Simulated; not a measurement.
What PBE and RPA@PBE cost for COW

COW has 3 atoms, and is taken here with a charge of +1 and with spin multiplicity 2. A run at the RPA@PBE/def2-SVP level (60 basis functions) finished in 38 s, on 1 thread of an AMD EPYC 7R13 (Zen 3). Every run below took under five minutes.

Neighbour distances: W–C 1.98 Å, C–O 1.13 Å. Single points, computed with an electronic-structure code. Settings: def2-SVP (60 functions); unrestricted; core potential. Each one ran with 1 thread of an AMD EPYC 7R13 (Zen 3).

Method    Energy (hartree)  Correlation energy (hartree)  Wall time  Notes
PBE       −179.81268        –                             35 s
r²SCAN    −179.87528        –                             45 s
HF        −178.68225        –                             11 s
B3LYP     −179.91726        –                             38 s
PBE0      −179.75850        –                             32 s
ωB97M-V   −179.76968        –                             77 s
PBE-QIDH  −179.50621        –                             24 s       6 frozen orbitals
RPA@PBE   −179.24541        −0.60776                      38 s       6 frozen orbitals

No ratio to PBE is drawn for the higher levels, because of searches for a lower state. ⟨S²⟩ of the unrestricted determinant reaches 2.57, against 0.75 for a pure spin state.

The RPA@PBE run was launched with:
    dft run in.yaml --threads 1 --pin off --events-out ev --progress --plain --max-ram 4096MiB --backend cpu

Times are wall-clock times, each measured once on a shared host, where other jobs can slow it. The program was a development build of December 2026, and later builds may differ in speed. Unless noted, its times include a search for a lower state from other starts. Results belong to these settings; their convergence is not shown here.
